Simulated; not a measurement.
# The cost of calculations on TaW6Ge

The system is a crystal of composition TaW6Ge. A run at the r²SCAN level (8 atoms, 6×6×10 k mesh) took 56 s, on 1 thread of an Arm Neoverse V2. Every run below took under five minutes.

Cell: 8 atoms, space group P4/mmm, edges of 6.346, 6.346 and 3.223 Å, angles of 90°, 16.23 Å³ per atom. Single points with forces and stress, run with an electronic-structure code. Settings: a 6×6×10 k mesh; no spin polarisation. Hardware for each run: 1 thread of an Arm Neoverse V2.

| Method | Basis | Gap (eV) | Pressure (GPa) | Largest force (eV/Å) | Wall time | Notes |
| --- | --- | --- | --- | --- | --- | --- |
| PBE | PAW, 420 eV | none | 0.0 | 0.001 | 3.3 min | also bands on a path, DOS, Bader charges, populations and fields on a grid |
| r²SCAN | PAW, 500 eV | none | −4.4 | 0.014 | 56 s |  |

No cost ratio is given, since the runs differ in settings.

The r²SCAN run was launched with `dft run input.yaml --threads 1 --pin off --max-ram 2560MiB --backend cpu --events-out ev --progress --plain --runs-dir out`.

Each time is the wall time of a single run on a host shared with other jobs, which makes it rough. The program was a development build of December 2026, and later builds may differ in speed. Results belong to these settings; their convergence is not shown here.
